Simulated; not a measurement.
# Timings for C4H7FO2Se: r²SCAN, CCSD(T) and more

C4H7FO2Se (SMILES C[Se]C(F)COC=O) has 15 atoms, and is taken here as neutral and with spin multiplicity 1. A run at the CCSD(T)/def2-SVP level (165 basis functions) finished in 1.8 min, on 4 threads of an Arm Neoverse V1. Every run below took under five minutes.

Neighbour distances include: C–Se 1.94 to 1.95 Å, C–F 1.37 Å, C–O 1.20 to 1.42 Å, C–C 1.52 Å. Single points, computed with an electronic-structure code. Each one ran with 4 threads of an Arm Neoverse V1.
- MP2 (def2-TZVPP, 363 functions; 16 frozen orbitals): 16 s; energy −2806.36577 hartree, correlation energy −1.65335 hartree
- CCSD(T) (def2-SVP, 165 functions; 16 frozen orbitals): 1.8 min; energy −2805.34801 hartree, correlation energy −1.41775 hartree

No cost ratio is given, since the runs differ in settings.

Another geometry was used too. Neighbour distances include: C–Se 1.95 to 1.97 Å, C–F 1.37 Å, C–O 1.19 to 1.43 Å, C–C 1.52 Å. Single point, computed with an electronic-structure code. Settings: def2-SVP (165 functions); no search from other starts. r²SCAN-D4 took 2.8 s on 4 threads of an Arm Neoverse V1. Result: energy −2807.65611 hartree.

The CCSD(T)/def2-SVP run was launched with `dft run input.yaml --threads 4 --pin off --max-ram 7830MiB --events-out events.jsonl --progress --plain --runs-dir runs`.

Each time is the wall time of a single run on a host shared with other jobs, which makes it rough. The program was a development build of December 2026, and later builds may differ in speed. Unless noted, its times include a search for a lower state from other starts. Results belong to these settings; their convergence is not shown here.
